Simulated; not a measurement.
Timings for C2H4BO: PBE, CCSD(T) and more

C2H4BO (SMILES [CH2-]B1CO1) has 8 atoms, and is taken here with a charge of −1 and with spin multiplicity 1. A run at the CCSD(T)/def2-TZVPPD level (219 basis functions) finished in 82 s, on 2 threads of an Arm Neoverse V2.

Neighbour distances: C–O 1.46 Å, B–O 1.41 Å, B–C 1.44 to 1.54 Å, C–H 1.09 Å. Single points, computed with an electronic-structure code. Settings: def2-TZVPPD (219 functions). Each one ran with 2 threads of an Arm Neoverse V2.

Method     Energy (hartree)  Correlation energy (hartree)  HOMO–LUMO gap (eV)  Wall time  Notes
PBE-D4     −178.54297        –                             –                   2.1 s
r²SCAN-D4  −178.66035        –                             –                   4.6 s
B3LYP-D4   −178.78201        –                             –                   3.3 s
PBE0-D4    −178.55229        –                             3.65                3.0 s
ωB97M-V    −178.69023        –                             –                   10 s
CCSD(T)    −178.39000        −0.74345                      –                   82 s       4 frozen orbitals

At the same numerical settings on the same kind of machine, r²SCAN-D4 took about 2.1 times as long as PBE-D4, ωB97M-V about 4.7 times and CCSD(T) about 38 times. The highest filled level lies above zero in at least one run, where the extra charge is then held only by the finite basis.

The CCSD(T) run was launched with:
    dft run in.yaml --threads 2 --pin off --events-out ev --progress --plain --max-ram 4352MiB

Each time is the wall time of a single run on a shared host, where other jobs can slow it. The times of the program are those of a development build of December 2026. Unless noted, its times include a search for a lower state from other starts. The results hold for the settings shown, and need not be converged.
